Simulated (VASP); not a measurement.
# The cost of calculations on Ca

The system is a crystal of composition Ca. A run at the r²SCAN level (4 atoms, 4×4×4 k mesh) took 4.4 min in VASP, with 1 MPI rank on an Intel Xeon Platinum 8488C (Sapphire Rapids). Every run below took under five minutes.

Cell: 4 atoms, space group Cmce, edges of 5.898, 5.898 and 6.002 Å, angles of 90°, 90° and 118.9°, 45.68 Å³ per atom. Single points with forces and stress, run with VASP 6.6.1. Settings: a 4×4×4 k mesh; no spin polarisation.

| Method | Basis | Gap (eV) | Pressure (GPa) | Largest force (eV/Å) | Wall time | Hardware | Notes |
| --- | --- | --- | --- | --- | --- | --- | --- |
| PBE | PAW (Ca_sv), 520 eV | none | 1.6 | 0.250 | 92 s | 1 MPI rank, Intel Xeon Platinum 8259CL (Cascade Lake) |  |
| PBEsol | PAW (Ca_sv), 500 eV | none | 1.1 | 0.264 | 98 s | 1 MPI rank, Intel Xeon | also fields on a grid |
| r²SCAN | PAW (Ca_sv), 520 eV | none | 1.7 | 0.180 | 4.4 min | 1 MPI rank, Intel Xeon Platinum 8488C (Sapphire Rapids) |  |

No ratio to PBE is drawn for r²SCAN, since the runs differ in hardware. The time of r²SCAN includes a first step with PBE, which took 54 s. A busy host probably lengthened the run of r²SCAN.

Each step of the r²SCAN run was launched with `mpirun -np 1 vasp_std > vasp.out`.

Each time is the wall time of a single run on a host shared with other jobs, which makes it rough. Results belong to these settings; their convergence is not shown here.
